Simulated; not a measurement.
# What HF and r²SCAN cost for Si2SbF

Si2SbF (SMILES F[Si][Si]#[Sb]) has 4 atoms, and is taken here as neutral and with spin multiplicity 3, which need not be its ground state. A run at the r²SCAN-D4/def2-SVP level (76 basis functions) needed 4.2 s, on 2 threads of an Intel Xeon at 2.7 GHz. Every run below took under a minute.

Neighbour distances: Si–Sb 2.45 Å, Si–Si 2.23 Å, Si–F 1.70 Å. Single points, computed with an electronic-structure code. Settings: unrestricted. Each run used 2 threads of an Intel Xeon at 2.7 GHz.
- r²SCAN-D4 (def2-SVP, 76 functions; no search from other starts; core potential): 4.2 s; energy −918.76000 hartree
- HF (STO-3G, 50 functions): 20 s; energy −6920.49190 hartree

No cost ratio is given, since the runs differ in settings. ⟨S²⟩ of the unrestricted determinant reaches 2.78, against 2.00 for a pure spin state.

The r²SCAN-D4/def2-SVP run was launched with `dft run input.yaml --threads 2 --pin off --max-ram 4350MiB --events-out events.jsonl --progress --plain --runs-dir runs`.

Times are wall-clock times, each measured once on a shared host, where other jobs can slow it. The program was a development build of December 2026, and later builds may differ in speed. Unless noted, its times include a search for a lower state from other starts. Results belong to these settings; their convergence is not shown here.
